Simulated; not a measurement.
# BH3SeO at 6 levels of theory: results, times and hardware

BH3SeO has 6 atoms, and is taken here as neutral and with spin multiplicity 1. A run at the CCSD(T)/def2-TZVPP level (152 basis functions) finished in 35 s, on 2 threads of an Arm Neoverse V2. Every run below took under a minute.

Neighbour distances: Se–O 2.01 Å, B–O 1.37 Å, O–H 0.96 Å, B–H 1.18 to 1.19 Å. Single points, run with an electronic-structure code. Settings: def2-TZVPP (152 functions). Hardware for each run: 2 threads of an Arm Neoverse V2.

| Method | Energy (hartree) | Correlation energy (hartree) | HOMO–LUMO gap (eV) | Wall time | Notes |
| --- | --- | --- | --- | --- | --- |
| PBE-D4 | −2502.93928 | – | – | 1.6 s |  |
| r²SCAN-D4 | −2503.35254 | – | – | 3.6 s |  |
| B3LYP-D4 | −2503.47946 | – | – | 2.0 s |  |
| PBE0-D4 | −2503.02230 | – | 3.51 | 2.1 s |  |
| ωB97M-V | −2503.25496 | – | – | 7.5 s |  |
| CCSD(T) | −2501.79486 | −0.64436 | – | 35 s | 11 frozen orbitals |

At the same numerical settings on the same kind of machine, r²SCAN-D4 took about 2.2 times as long as PBE-D4, ωB97M-V about 4.7 times and CCSD(T) about 22 times.

The CCSD(T) run was launched with `dft run in.yaml --threads 2 --pin off --events-out ev --progress --plain --max-ram 4352MiB`.

Each time is the wall time of a single run on a host shared with other jobs, which makes it rough. The program was a development build of December 2026, and later builds may differ in speed. Unless noted, its times include a search for a lower state from other starts. Results belong to these settings; their convergence is not shown here.
